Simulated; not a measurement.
# The cost of calculations on C2H2F2OZr

C2H2F2OZr has 8 atoms, and is taken here as neutral and with spin multiplicity 1. A run at the r²SCAN-D4/def2-SVP level (111 basis functions) needed 1.1 s, on 2 threads of an Intel Xeon 6975P-C (Granite Rapids). Every run below took under ten seconds.

Neighbour distances include: Zr–F 1.87 Å, Zr–O 1.87 Å, Zr–C 2.19 Å, C–C 1.21 Å. Single points, run with an electronic-structure code. Hardware for each run: 2 threads of an Intel Xeon 6975P-C (Granite Rapids).

| Method | Basis | Energy (hartree) | Wall time | Notes |
| --- | --- | --- | --- | --- |
| r²SCAN-D4 | def2-SVP (111 functions) | −399.13737 | 1.1 s | no search from other starts; core potential |
| HF | STO-3G (54 functions) | −3849.32777 | 0.32 s |  |

No ratio is drawn from the two times, since the runs differ in settings.

The r²SCAN-D4/def2-SVP run was launched with `dft run input.yaml --threads 2 --pin off --max-ram 4350MiB --events-out events.jsonl --progress --plain --runs-dir runs`.

Each time is the wall time of a single run on a shared host, where other jobs can slow it. The program was a development build of December 2026, and later builds may differ in speed. Unless noted, its times include a search for a lower state from other starts. The results hold for the settings shown, and need not be converged.
